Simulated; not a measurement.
# C4H4O3 at 2 levels of theory: results, times and hardware

C4H4O3 has 11 atoms, and is taken here with a charge of −1 and with spin multiplicity 2. A run at the BHLYP/6-31++G** level (150 basis functions) took 6.5 s, on 4 threads of an Intel Xeon Platinum 8488C (Sapphire Rapids). Every run below took under a minute.

Neighbour distances: C–O 1.19 to 1.43 Å, C–C 1.19 Å, C–H 1.06 to 1.09 Å. Single point with forces, run with an electronic-structure code. Settings: 6-31++G** (150 functions); unrestricted. BHLYP took 6.5 s on 4 threads of an Intel Xeon Platinum 8488C (Sapphire Rapids). Result: energy −380.19532 hartree.

Another geometry was used too. Neighbour distances: C–O 1.23 to 1.42 Å, C–C 1.23 Å, C–H 1.06 to 1.16 Å. The geometry need not be a minimum. Single point, run with an electronic-structure code. Settings: 6-31++G** (150 functions); restricted open-shell. PBE took 11 s on 4 threads of an Intel Xeon Platinum 8488C (Sapphire Rapids). Result: energy −379.98254 hartree.

The BHLYP run was launched with `dft run in.yaml --threads 4 --pin off --events-out ev --progress --plain --max-ram 10444MiB`.

Each time is the wall time of a single run on a shared host, where other jobs can slow it. The program was a development build of December 2026, and later builds may differ in speed. Unless noted, its times include a search for a lower state from other starts. Results belong to these settings; their convergence is not shown here.
